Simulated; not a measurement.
# How long does CCSD(T) take for Sn2H3?

Sn2H3 has 5 atoms, and is taken here with a charge of −1 and with spin multiplicity 1. A run at the CCSD(T)/def2-TZVPD level (139 basis functions) needed 18 s, on 4 threads of an Arm Neoverse V2, building on an earlier run.

Neighbour distances: Sn–Sn 2.76 Å, Sn–H 1.72 to 1.77 Å. Single points, computed with an electronic-structure code. Settings: def2-TZVPD (139 functions); core potential. Each one ran with 4 threads of an Arm Neoverse V2.
- PBE-D4 (no search from other starts; started from an earlier run): 0.95 s; energy −430.43418 hartree, HOMO–LUMO gap 1.61 eV
- r²SCAN-D4 (no search from other starts; started from an earlier run): 1.9 s; energy −430.59765 hartree, HOMO–LUMO gap 1.81 eV
- PBE0-D4: 1.1 s; energy −430.44859 hartree, HOMO–LUMO gap 2.75 eV
- CCSD(T) (8 frozen orbitals; no search from other starts; started from an earlier run): 18 s; energy −429.13898 hartree, correlation energy −0.69055 hartree

No ratio to PBE-D4 is drawn for r²SCAN-D4, PBE0-D4 or CCSD(T), because of different settings or a start from an earlier run. The highest filled level lies above zero in at least one run, where the extra charge is then held only by the finite basis.

The CCSD(T) run was launched with `dft run in.yaml --threads 4 --pin off --events-out ev --progress --plain --max-ram 3916MiB`.

Times are wall-clock times, each measured once on a shared host, where other jobs can slow it. The program was a development build of December 2026, and later builds may differ in speed. Unless noted, its times include a search for a lower state from other starts. Results belong to these settings; their convergence is not shown here.
